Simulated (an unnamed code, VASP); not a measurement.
# ZrSnI6 at 2 levels of theory: results, times and hardware

The system is a crystal of composition ZrSnI6. A relaxation of cell and atoms at the r²SCAN+rVV10 level (8 atoms, 4×4×4 k mesh) finished in 1.8 min in the unnamed code, on 4 threads of an Arm Neoverse V2.

Starting cell: 8 atoms, space group R-3m, edges of 8.994 Å, angles of 112.3°, 61.68 Å³ per atom. Relaxation of cell and atoms, run with the unnamed code. Settings: plane waves to 500 eV with PAW; a 4×4×4 k mesh; no spin polarisation. r²SCAN+rVV10 took 1.8 min on 4 threads of an Arm Neoverse V2. Result: relaxed volume 61.09 Å³/atom, gap 1.52 eV.

The cell is the same as at the start above. Single point with forces and stress, run with VASP 6.6.1. Settings: plane waves to 520 eV with PAW (I, Sn_d, Zr_sv); a 4×4×4 k mesh; no spin polarisation; PBEsol. Result: gap 1.37 eV, pressure 0.0 GPa, largest force 0.012 eV/Å.

The r²SCAN+rVV10 run was launched with `dft run input.yaml --threads 4 --pin off --max-ram 4608MiB --backend cpu --events-out ev --progress --plain --runs-dir out`.

Each time is the wall time of a single run on a shared host, where other jobs can slow it. The unnamed code was a development build of December 2026, and later builds may differ in speed. Gaps are read on the k mesh, which can miss the band edges. The results hold for the settings shown, and need not be converged.
